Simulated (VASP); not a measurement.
# LiSbO2: results and run times by method

The system is a crystal of composition LiSbO2. A run at the HSE06 level (4 atoms, 4×4×4 k mesh) finished in 22 min in VASP, with 1 MPI rank on an Intel Xeon Platinum 8375C (Ice Lake).

Cell: 4 atoms, space group P4/mmm, edges of 3.375, 3.375 and 4.328 Å, angles of 90°, 12.32 Å³ per atom. Single points with forces and stress, run with VASP 6.6.1.
- PBE+SOC (plane waves to 750 eV with PAW (Li_sv, O, Sb); 8×8×6 mesh; noncollinear spin; also populations): 4.2 min with 1 MPI rank on an Intel Xeon Platinum 8488C (Sapphire Rapids); pressure 2.2 GPa
- HSE06 (plane waves to 650 eV with PAW (Li_sv, O, Sb); 4×4×4 mesh; no spin polarisation; also fields on a grid): 22 min with 1 MPI rank on an Intel Xeon Platinum 8375C (Ice Lake); no gap, pressure −3.0 GPa
- PBE0 (plane waves to 650 eV with PAW (Li_sv, O, Sb); 6×6×4 mesh; no spin polarisation): 31 min with 4 MPI ranks on an AMD EPYC 7R13 (Zen 3); no gap, pressure −3.1 GPa

No ratio to PBE+SOC is drawn for HSE06 or PBE0, since the runs differ in hardware and settings. The times of HSE06 and PBE0 include a first step with PBE, which took 16 s and 14 s. A busy host probably lengthened the run of PBE+SOC.

Each step of the HSE06 run was launched with `mpirun -np 1 vasp_std > vasp.out`.

Each time is the wall time of a single run on a host shared with other jobs, which makes it rough. The 4×4×4 mesh is coarse, and a denser one would cost more. Results belong to these settings; their convergence is not shown here.
